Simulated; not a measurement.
# How long does r²SCAN take for B2SiHOF?

B2SiHOF (SMILES B=[Si](F)B=O) has 6 atoms, and is taken here as neutral and with spin multiplicity 1. A run at the r²SCAN-D4/def2-SVP level (79 basis functions) needed 1.3 s, on 1 thread of an Intel Xeon 6975P-C (Granite Rapids). Every run below took under ten seconds.

Neighbour distances: Si–F 1.64 Å, B–Si 1.82 to 1.92 Å, B–O 1.19 Å, B–H 1.15 Å. Single points, run with an electronic-structure code. Hardware for each run: 1 thread of an Intel Xeon 6975P-C (Granite Rapids).
- r²SCAN-D4 (def2-SVP, 79 functions; no search from other starts): 1.3 s; energy −514.42818 hartree, HOMO–LUMO gap 1.07 eV
- HF (STO-3G, 30 functions): 0.14 s; energy −506.71629 hartree

No ratio is drawn from the two times, since the runs differ in settings.

The r²SCAN-D4/def2-SVP run was launched with `dft run input.yaml --threads 1 --pin off --max-ram 2610MiB --events-out events.jsonl --progress --plain --runs-dir runs`.

Times are wall-clock times, each measured once on a shared host, where other jobs can slow it. The times of the program are those of a development build of December 2026. Unless noted, its times include a search for a lower state from other starts. Results belong to these settings; their convergence is not shown here.
